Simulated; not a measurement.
GaAlH2ClF at 11 levels of theory: results, times and hardware

GaAlH2ClF has 6 atoms, and is taken here as neutral and with spin multiplicity 1. A run at the CCSD(T)/def2-TZVPP level (191 basis functions) took 79 s, on 2 threads of an Arm Neoverse V2. Every run below took under five minutes.

Neighbour distances include: Ga–Cl 2.78 Å, Ga–Al 2.73 Å, Al–Cl 2.20 Å, Al–F 1.72 Å. Single points, computed with an electronic-structure code. Each run used 2 threads of an Arm Neoverse V2.

Method     Basis                       Energy (hartree)  Correlation energy (hartree)  HOMO–LUMO gap (eV)  Dipole (D)  Wall time  Notes
LDA        def2-TZVPP (191 functions)  −2722.53788       –                             4.49                –           1.4 s
revPBE-D4  def2-TZVPP (191 functions)  −2728.45021       –                             4.62                –           2.6 s
B97M-V     def2-TZVPP (191 functions)  −2728.17514       –                             4.84                –           9.5 s
r²SCAN-D4  def2-TZVPP (191 functions)  −2728.64294       –                             5.05                2.12        7.0 s      also forces
HSE06-D4   def2-TZVPP (191 functions)  −2728.11965       –                             5.55                –           4.6 s
PBE0-D4    def2-TZVPP (191 functions)  −2728.13840       –                             6.32                –           4.0 s
ωB97X-V    def2-TZVPP (191 functions)  −2728.42832       –                             10.38               –           11 s
PBE-QIDH   def2-TZVPP (191 functions)  −2727.60960       –                             –                   –           7.0 s      20 frozen orbitals
MP2        def2-QZVPP (346 functions)  −2726.59508       −1.03965                      –                   –           20 s       20 frozen orbitals
RPA@PBE    def2-TZVPP (191 functions)  −2726.60439       −1.18286                      –                   –           5.5 s      20 frozen orbitals
CCSD(T)    def2-TZVPP (191 functions)  −2726.28440       −0.79400                      –                   –           79 s       20 frozen orbitals

With matching settings and hardware, PBE-QIDH/def2-TZVPP took about 5.0 times as long as LDA/def2-TZVPP, RPA@PBE/def2-TZVPP about 3.9 times and CCSD(T)/def2-TZVPP about 56 times. No ratio to LDA/def2-TZVPP is drawn for r²SCAN-D4/def2-TZVPP or MP2/def2-QZVPP, since the runs differ in settings.

The CCSD(T)/def2-TZVPP run was launched with:
    dft run in.yaml --threads 2 --pin off --events-out ev --progress --plain --max-ram 4352MiB

Times are wall-clock times, each measured once on a shared host, where other jobs can slow it. The times of the program are those of a development build of December 2026. Unless noted, its times include a search for a lower state from other starts. Results belong to these settings; their convergence is not shown here.
